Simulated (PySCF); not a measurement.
What r²SCAN and PBE0 cost for C4H7O2

C4H7O2 (SMILES O=C1CCC[OH+]1) has 13 atoms, and is taken here with a charge of +1 and with spin multiplicity 1. A run at the PBE0-D3(BJ)/def2-TZVP level (228 basis functions) needed 11 s in PySCF, on 1 thread of an Arm Neoverse V1. Every run below took under a minute.

Neighbour distances: C–O 1.15 to 1.62 Å, C–C 1.48 to 1.53 Å, O–H 0.98 Å, C–H 1.10 to 1.11 Å. Single points, run with PySCF 2.14.0 (with in-house routines). Settings: density fitting. Each run used 1 thread of an Arm Neoverse V1.

Method         Basis                      Energy (hartree)  HOMO–LUMO gap (eV)  Wall time
TPSS-D3(BJ)    def2-TZVP (228 functions)  −306.97822        6.18                39 s
r²SCAN-D3(BJ)  def2-SV(P) (98 functions)  −306.37713        6.59                12 s
HF             def2-TZVP (228 functions)  −305.12415        16.88               3.9 s
PBE0-D3(BJ)    def2-TZVP (228 functions)  −306.57779        8.67                11 s
TPSSh-D3(BJ)   def2-TZVP (228 functions)  −306.94235        7.25                27 s

With matching settings and hardware, TPSSh-D3(BJ)/def2-TZVP took about 0.68 times as long as TPSS-D3(BJ)/def2-TZVP. A ratio under one can come from fewer iterations or a quieter host. No ratio to TPSS-D3(BJ)/def2-TZVP is drawn for PBE0-D3(BJ)/def2-TZVP, since the runs differ in settings.

Each time is the wall time of a single run on a host shared with other jobs, which makes it rough. Results belong to these settings; their convergence is not shown here.
